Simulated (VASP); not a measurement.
# Timings for K16AsSe7: PBE and r²SCAN

The system is a supercell of composition K16AsSe7 with a charge of −1 per cell. A run at the r²SCAN level (24 atoms, 2×2×2 k mesh) needed 35 min in VASP, with 1 MPI rank on an Intel Xeon Platinum 8375C (Ice Lake).

Cell: 24 atoms, edges of 10.856 Å, angles of 60°, 37.69 Å³ per atom. Single points with forces and stress, computed with VASP 6.6.1. Settings: a 2×2×2 k mesh; no spin polarisation.

| Method | Basis | Largest force (eV/Å) | Wall time | Hardware | Notes |
| --- | --- | --- | --- | --- | --- |
| PBE | PAW (As, K_sv, Se), 400 eV | 0.025 | 6.7 min | 1 MPI rank, AMD EPYC (Zen 5) |  |
| r²SCAN | PAW (As, K_sv, Se), 440 eV | 0.020 | 35 min | 1 MPI rank, Intel Xeon Platinum 8375C (Ice Lake) | also field gradients |

No cost ratio is given, since the runs differ in hardware and settings. The time of r²SCAN includes a first step with PBE, which took 7.7 min.

Each step of the r²SCAN run was launched with `mpirun -np 1 vasp_std > vasp.out`.

Times are wall-clock times, each measured once on a shared host, where other jobs can slow it. Results belong to these settings; their convergence is not shown here.
